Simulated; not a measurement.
# W19Se35 at 4 levels of theory: results, times and hardware

The system is a supercell of composition W19Se35 with a charge of −1 per cell. A run at the HSE06 level (54 atoms, 1×1×1 shifted k mesh) finished in 2.0 min, on one NVIDIA H100 GPU and 2 threads of an AMD EPYC 7R13 (Zen 3), building on an earlier run.

Cell: 54 atoms, edges of 9.750, 9.750 and 12.826 Å, angles of 90°, 90° and 120°, 19.55 Å³ per atom. Single points with forces, run with an electronic-structure code. Settings: a 1×1×1 shifted k mesh; spin-polarised; total moment held. Each run used one NVIDIA H100 GPU and 2 threads of an AMD EPYC 7R13 (Zen 3).

| Method | Basis | Gap (eV) | Largest force (eV/Å) | Net moment (μB) | Wall time | Notes |
| --- | --- | --- | --- | --- | --- | --- |
| LDA | PAW (an earlier set), 420 eV | 0.14 | 0.702 | 1.00 | 8.2 s |  |
| PBE | PAW (an earlier set), 550 eV | 0.10 | 0.009 | 1.00 | 11 s |  |
| r²SCAN | PAW (an earlier set), 500 eV | 0.09 | 0.435 | 1.00 | 14 s |  |
| HSE06 | PAW (an earlier set), 420 eV | – | 0.657 | – | 2.0 min | started from an earlier run; also populations, field gradients and analysis of states |

No ratio to PBE is drawn for r²SCAN or HSE06, since the runs differ in settings. At one k point in this cell, the results of HSE06 may be off.

Each time is the wall time of a single run on a shared host, where other jobs can slow it. Other jobs may have used the GPU too. The program was a development build of December 2026, and later builds may differ in speed. With spin, its times can include a search for a lower state. Gaps lie between the cell's highest filled and lowest empty level on the k mesh. The 1×1×1 mesh is coarse, and a denser one would cost more. The results hold for the settings shown, and need not be converged.
